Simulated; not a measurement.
LiRhZnF6: results and run times by method

The system is a crystal of composition LiRhZnF6. A run at the r²SCAN level (18 atoms, 5×5×3 k mesh) took 61 s, on 1 thread of an Arm Neoverse V2.

Cell: 18 atoms, space group P4_2nm, edges of 4.763, 4.763 and 9.437 Å, angles of 90°, 11.89 Å³ per atom. Single points with forces, stress, populations and field gradients, computed with an electronic-structure code. Settings: a 5×5×3 k mesh; no spin polarisation. Each one ran with 1 thread of an Arm Neoverse V2.

Method  Basis        Gap (eV)  Pressure (GPa)  Largest force (eV/Å)  Wall time
PBE     PAW, 420 eV  1.66      −1.7            0.288                 32 s
r²SCAN  PAW, 500 eV  2.27      −6.6            0.475                 61 s

No ratio is drawn from the two times, since the runs differ in settings.

The r²SCAN run was launched with:
    dft run input.yaml --threads 1 --pin off --max-ram 2560MiB --backend cpu --events-out ev --progress --plain --runs-dir out

Each time is the wall time of a single run on a host shared with other jobs, which makes it rough. The program was a development build of December 2026, and later builds may differ in speed. Gaps are read on the k mesh, which can miss the band edges. The results hold for the settings shown, and need not be converged.
